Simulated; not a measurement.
# Timings for BSi2SbH6: HF and r²SCAN

BSi2SbH6 has 10 atoms, and is taken here as neutral and with spin multiplicity 1. A run at the r²SCAN-D4/def2-SVP level (106 basis functions) finished in 1.2 s, on 2 threads of an Intel Xeon 6975P-C (Granite Rapids). Every run below took under ten seconds.

Neighbour distances include: Si–Sb 2.58 to 2.65 Å, B–Si 1.98 to 2.02 Å, Sb–H 1.72 Å, Si–H 1.48 to 1.49 Å. Single points, computed with an electronic-structure code. Hardware for each run: 2 threads of an Intel Xeon 6975P-C (Granite Rapids).

| Method | Basis | Energy (hartree) | HOMO–LUMO gap (eV) | Wall time | Notes |
| --- | --- | --- | --- | --- | --- |
| r²SCAN-D4 | def2-SVP (106 functions) | −847.45633 | 1.93 | 1.2 s | no search from other starts; core potential |
| HF | STO-3G (56 functions) | −6850.40070 | – | 0.40 s |  |

No cost ratio is given, since the runs differ in settings.

The r²SCAN-D4/def2-SVP run was launched with `dft run input.yaml --threads 2 --pin off --max-ram 4350MiB --events-out events.jsonl --progress --plain --runs-dir runs`.

Each time is the wall time of a single run on a host shared with other jobs, which makes it rough. The times of the program are those of a development build of December 2026. Unless noted, its times include a search for a lower state from other starts. Results belong to these settings; their convergence is not shown here.
